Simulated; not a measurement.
# What HF and r²SCAN cost for BSiH3F

BSiH3F has 6 atoms, and is taken here with a charge of −1 and with spin multiplicity 1. A run at the r²SCAN-D4/def2-SVPD level (91 basis functions) took 1.5 s, on 1 thread of an Arm Neoverse V2. Every run below took under ten seconds.

Neighbour distances: Si–F 1.73 Å, Si–H 1.51 Å, B–H 1.21 Å. No bond of normal length joins BH2 and SiHF, which come within 2.52 Å. Single points, run with an electronic-structure code. Each one ran with 1 thread of an Arm Neoverse V2.
- r²SCAN-D4 (def2-SVPD, 91 functions; no search from other starts): 1.5 s; energy −415.64061 hartree
- HF (STO-3G, 22 functions): 0.08 s; energy −409.35742 hartree

No ratio is drawn from the two times, since the runs differ in settings.

The r²SCAN-D4/def2-SVPD run was launched with `dft run input.yaml --threads 1 --pin off --max-ram 2610MiB --events-out events.jsonl --progress --plain --runs-dir runs`.

Times are wall-clock times, each measured once on a host shared with other jobs, which makes it rough. The times of the program are those of a development build of December 2026. Unless noted, its times include a search for a lower state from other starts. The results hold for the settings shown, and need not be converged.
